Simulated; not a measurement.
# The cost of calculations on C5H11N2

C5H11N2 (SMILES CN1CC=[N+](C)C1) has 18 atoms, and is taken here with a charge of +1 and with spin multiplicity 1. A run at the CCSD(T)/def2-SVP level (153 basis functions) needed 37 s, on 4 threads of an Arm Neoverse V1. Every run below took under a minute.

Neighbour distances: C–N 1.28 to 1.52 Å, C–C 1.50 Å, C–H 1.09 to 1.11 Å. Single points, computed with an electronic-structure code. Hardware for each run: 4 threads of an Arm Neoverse V1.
- MP2 (def2-TZVPP, 371 functions; 7 frozen orbitals): 10 s; energy −305.74700 hartree, correlation energy −1.23468 hartree
- CCSD(T) (def2-SVP, 153 functions; 7 frozen orbitals): 37 s; energy −305.29616 hartree, correlation energy −1.11955 hartree

No cost ratio is given, since the runs differ in settings.

Another geometry was used too. Neighbour distances: C–N 1.28 to 1.48 Å, C–C 1.48 Å, C–H 1.08 to 1.10 Å. Single point, run with an electronic-structure code. Settings: def2-SVP (153 functions); no search from other starts. r²SCAN-D4 took 2.3 s on 4 threads of an Arm Neoverse V1. Result: energy −305.97823 hartree.

The CCSD(T)/def2-SVP run was launched with `dft run input.yaml --threads 4 --pin off --max-ram 7830MiB --events-out events.jsonl --progress --plain --runs-dir runs`.

Times are wall-clock times, each measured once on a host shared with other jobs, which makes it rough. The times of the program are those of a development build of December 2026. Unless noted, its times include a search for a lower state from other starts. Results belong to these settings; their convergence is not shown here.
